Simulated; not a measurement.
C4H8BN at 8 levels of theory: results, times and hardware

C4H8BN (SMILES C=CB(C)C=N) has 14 atoms, and is taken here as neutral and with spin multiplicity 1. A run at the CCSD(T)/def2-TZVPP level (298 basis functions) needed 10 min, on 4 threads of an Intel Xeon Platinum 8259CL (Cascade Lake).

Neighbour distances include: C–N 1.28 Å, C–C 1.34 Å, B–C 1.55 to 1.58 Å, N–H 1.02 Å. Single points, run with an electronic-structure code. Each one ran with 4 threads of an Intel Xeon Platinum 8259CL (Cascade Lake).

Method     Basis                       Energy (hartree)  Correlation energy (hartree)  HOMO–LUMO gap (eV)  Dipole (D)  Wall time  Notes
PBE-D4     def2-TZVPP (298 functions)  −236.57305        –                             2.44                2.70        4.8 s      also forces
r²SCAN-D4  def2-TZVPP (298 functions)  −236.74374        –                             2.90                2.80        7.5 s      also forces
PBE0-D4    def2-TZVPP (298 functions)  −236.60013        –                             4.84                –           4.9 s
ωB97M-V    def2-TZVPP (298 functions)  −236.77694        –                             9.27                2.88        17 s       also forces
ωB97X-V    def2-TZVPP (298 functions)  −236.81899        –                             9.49                –           12 s
B2PLYP     def2-TZVPP (298 functions)  −236.67474        –                             –                   –           12 s       6 frozen orbitals
MP2        def2-QZVPP (582 functions)  −236.34182        −1.01383                      –                   –           42 s       6 frozen orbitals
CCSD(T)    def2-TZVPP (298 functions)  −236.36563        −1.04826                      –                   –           10 min     6 frozen orbitals

With matching settings and hardware, r²SCAN-D4/def2-TZVPP took about 1.6 times as long as PBE-D4/def2-TZVPP, and ωB97M-V/def2-TZVPP about 3.5 times. No ratio to PBE-D4/def2-TZVPP is drawn for the other higher levels, since the runs differ in settings.

The CCSD(T)/def2-TZVPP run was launched with:
    dft run in.yaml --threads 4 --pin off --events-out ev --progress --plain --max-ram 10444MiB

Times are wall-clock times, each measured once on a shared host, where other jobs can slow it. The times of the program are those of a development build of December 2026. Unless noted, its times include a search for a lower state from other starts. The results hold for the settings shown, and need not be converged.
